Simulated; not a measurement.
What r²SCAN and CCSD(T) cost for C5H5FN2

C5H5FN2 (SMILES Cc1cncnc1F) has 13 atoms, and is taken here as neutral and with spin multiplicity 1. A run at the CCSD(T)/def2-SVP level (137 basis functions) took 32 s, on 4 threads of an Arm Neoverse V1.

Neighbour distances: C–F 1.33 Å, C–N 1.31 to 1.34 Å, C–C 1.40 to 1.50 Å, C–H 1.10 Å. Single points, computed with an electronic-structure code. Hardware for each run: 4 threads of an Arm Neoverse V1.

Method   Basis                       Energy (hartree)  Correlation energy (hartree)  Wall time  Notes
MP2      def2-TZVPP (318 functions)  −402.17108        −1.42673                      9.0 s      8 frozen orbitals
CCSD(T)  def2-SVP (137 functions)    −401.51559        −1.23384                      32 s       8 frozen orbitals

No cost ratio is given, since the runs differ in settings.

Another geometry was used too. Neighbour distances: C–F 1.34 Å, C–N 1.31 to 1.32 Å, C–C 1.39 to 1.49 Å, C–H 1.08 to 1.09 Å. Single point, run with an electronic-structure code. Settings: def2-SVP (137 functions); no search from other starts. r²SCAN-D4 took 2.1 s on 4 threads of an Arm Neoverse V1. Result: energy −402.37618 hartree.

The CCSD(T)/def2-SVP run was launched with:
    dft run input.yaml --threads 4 --pin off --max-ram 7830MiB --events-out events.jsonl --progress --plain --runs-dir runs

Times are wall-clock times, each measured once on a host shared with other jobs, which makes it rough. The program was a development build of December 2026, and later builds may differ in speed. Unless noted, its times include a search for a lower state from other starts. The results hold for the settings shown, and need not be converged.
